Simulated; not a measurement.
# Li6Te2 at 5 levels of theory: results, times and hardware

Li6Te2 has 8 atoms, and is taken here as neutral and with spin multiplicity 1. A run at the PBE0-D4/def2-TZVP level (184 basis functions) needed 2.3 s, on 4 threads of an Intel Xeon Platinum 8581C (Emerald Rapids), building on an earlier run.

Neighbour distances: Li–Te 2.60 to 2.64 Å, Li–Li 2.84 Å. Single points, run with an electronic-structure code. Settings: def2-TZVP (184 functions); no search from other starts; core potential; started from an earlier run. Hardware for each run: 4 threads of an Intel Xeon Platinum 8581C (Emerald Rapids).
- BLYP-D4: 1.4 s; energy −581.29683 hartree, HOMO–LUMO gap 0.16 eV
- PBE-D4 (also forces): 1.7 s; energy −581.26909 hartree, HOMO–LUMO gap 0.14 eV, dipole 0.06 D
- r²SCAN-D4: 2.9 s; energy −581.59719 hartree, HOMO–LUMO gap 0.14 eV
- PBE0-D4: 2.3 s; energy −581.32965 hartree, HOMO–LUMO gap 0.77 eV
- ωB97M-V: 7.0 s; energy −581.29822 hartree, HOMO–LUMO gap 2.74 eV

No ratio to PBE-D4 is drawn for r²SCAN-D4, PBE0-D4 or ωB97M-V, since the runs differ in settings.

The PBE0-D4 run was launched with `dft run in.yaml --threads 4 --pin off --events-out ev --progress --plain --max-ram 3916MiB`.

Times are wall-clock times, each measured once on a shared host, where other jobs can slow it. The program was a development build of December 2026, and later builds may differ in speed. The results hold for the settings shown, and need not be converged.
